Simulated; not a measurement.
# C22H28 at 2 levels of theory: results, times and hardware

C22H28 has 50 atoms, and is taken here as neutral and with spin multiplicity 3, which need not be its ground state. A run at the PBE0-D4/def2-TZVP level (850 basis functions) needed 25 s, on one NVIDIA H100 GPU and 2 threads of an AMD EPYC 7R13 (Zen 3).

Neighbour distances: C–C 1.54 to 1.55 Å, C–H 1.11 to 1.12 Å. Single points, run with an electronic-structure code. Settings: def2-TZVP (850 functions); unrestricted; no search from other starts; density fitting. Each one ran with one NVIDIA H100 GPU and 2 threads of an AMD EPYC 7R13 (Zen 3).
- PBE-D4 (started from an earlier run): 24 s; energy −854.28646 hartree
- PBE0-D4: 25 s; energy −854.39452 hartree

No ratio is drawn from the two times, since the runs differ in settings.

The PBE0-D4 run was launched with `dft run in.yaml --threads 2 --pin off --events-out ev --progress --plain --max-ram 32768MiB --backend cuda --devices 0, --max-vram 18GiB`.

Times are wall-clock times, each measured once on a host shared with other jobs, which makes it rough. Other jobs may have used the GPU too. The times of the program are those of a development build of December 2026. The results hold for the settings shown, and need not be converged.
